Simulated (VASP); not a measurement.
How long does r²SCAN take for Al4O2?

The system is a slab of composition Al4O2. A run at the r²SCAN level (6 atoms, 9×9×1 k mesh) took 4.6 min in VASP, with 1 MPI rank on an Intel Xeon.

Starting cell: 6 atoms, edges of 3.972, 5.617 and 17.986 Å, angles of 90°. Relaxation of the atoms, run with VASP 6.6.1. Settings: plane waves to 520 eV with PAW (Al, O); an 8×6×1 k mesh; no spin polarisation. PBEsol took 45 min with 1 MPI rank on an Intel Xeon. Result: no gap.

Another structure of this composition: 6 atoms, edges of 3.979, 3.979 and 18.937 Å, angles of 90°, 90° and 120°. Single point with forces and stress, computed with VASP 6.6.1. Settings: plane waves to 580 eV with PAW (Al, O); a 9×9×1 k mesh; no spin polarisation. r²SCAN took 4.6 min with 1 MPI rank on an Intel Xeon. Result: gap 0.39 eV, largest force 0.063 eV/Å.

The time of r²SCAN includes a first step with PBE, which took 80 s.

Each step of the r²SCAN run was launched with:
    mpirun -np 1 vasp_std > vasp.out

Times are wall-clock times, each measured once on a shared host, where other jobs can slow it. Gaps lie between the cell's highest filled and lowest empty level on the k mesh. Results belong to these settings; their convergence is not shown here.
